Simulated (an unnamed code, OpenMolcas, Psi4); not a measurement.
# CH3ClFIn at 16 levels of theory: results, times and hardware

CH3ClFIn has 7 atoms, and is taken here with a charge of +1 and with spin multiplicity 2. A run at the CCSD(T)/def2-SVP level (87 basis functions) needed 2.7 min in the unnamed code, on 1 thread of an Arm Neoverse V2. Every run below took under five minutes.

Neighbour distances: In–Cl 2.32 Å, In–F 1.95 Å, In–C 2.12 Å, C–H 1.09 Å. Single points, run with the unnamed code. Settings: def2-SVP (87 functions); unrestricted; core potential. Each one ran with 1 thread of an Arm Neoverse V2.

| Method | Energy (hartree) | Correlation energy (hartree) | Wall time | Notes |
| --- | --- | --- | --- | --- |
| BLYP | −789.44739 | – | 21 s |  |
| PBE | −789.18613 | – | 21 s |  |
| r²SCAN | −789.49424 | – | 41 s |  |
| HF | −787.20168 | – | 19 s |  |
| B3LYP | −789.59478 | – | 23 s |  |
| HSE06 | −789.20041 | – | 33 s |  |
| ωB97M-V | −789.37388 | – | 4.4 min |  |
| PBE-QIDH | −788.77342 | – | 43 s | 11 frozen orbitals |
| MP2 | −787.72614 | −0.52447 | 21 s | 11 frozen orbitals |
| RPA@PBE | −788.03885 | −0.91611 | 36 s | 11 frozen orbitals |
| CCSD(T) | −787.78285 | −0.58117 | 2.7 min | 11 frozen orbitals |

No ratio to PBE is drawn for the higher levels, because of different settings or searches for a lower state. MP2 gives 90 % of the correlation energy of CCSD(T). The T1 diagnostic reaches 0.054, so coupled cluster is less dependable here than usual.

The geometry is the same as above. Single points, computed with Psi4 1.11. Settings: def2-SVP (87 functions); unrestricted; core potential.

| Method | Energy (hartree) | Correlation energy (hartree) | Hardware | Notes |
| --- | --- | --- | --- | --- |
| revPBE | −789.44685 | – | 1 thread, AMD EPYC 7R43 (Zen 3) | also forces |
| TPSS | −789.48669 | – | 1 thread, AMD EPYC 7R43 (Zen 3) | also forces |
| PBE0 | −789.21488 | – | 1 thread, AMD EPYC 7R43 (Zen 3) | also forces |
| DSD-PBEP86 | −788.45215 | – | 1 thread, AMD EPYC 7R32 (Zen 2) | 11 frozen orbitals; density fitting for correlation |
| MP3 | −787.75219 | −0.55051 | 1 thread, AMD EPYC 7R32 (Zen 2) | 11 frozen orbitals |

The geometry is the same as above. Single points, computed with OpenMolcas 26.06. Settings: def2-SVP (87 functions); unrestricted; core potential. Hardware for each run: 1 thread of an AMD EPYC 7R43 (Zen 3).

| Method | Energy (hartree) |
| --- | --- |
| PBE | −789.18613 |
| r²SCAN | −789.49416 |
| HF | −787.19822 |
| B3LYP | −789.59478 |

The CCSD(T) run was launched with `dft run in.yaml --threads 1 --pin off --max-ram 3480MiB --events-out events.jsonl --progress --plain --runs-dir runs`.

Each time is the wall time of a single run on a host shared with other jobs, which makes it rough. The times of the unnamed code are those of a development build of December 2026. Unless noted, its times include a search for a lower state from other starts. The results hold for the settings shown, and need not be converged.
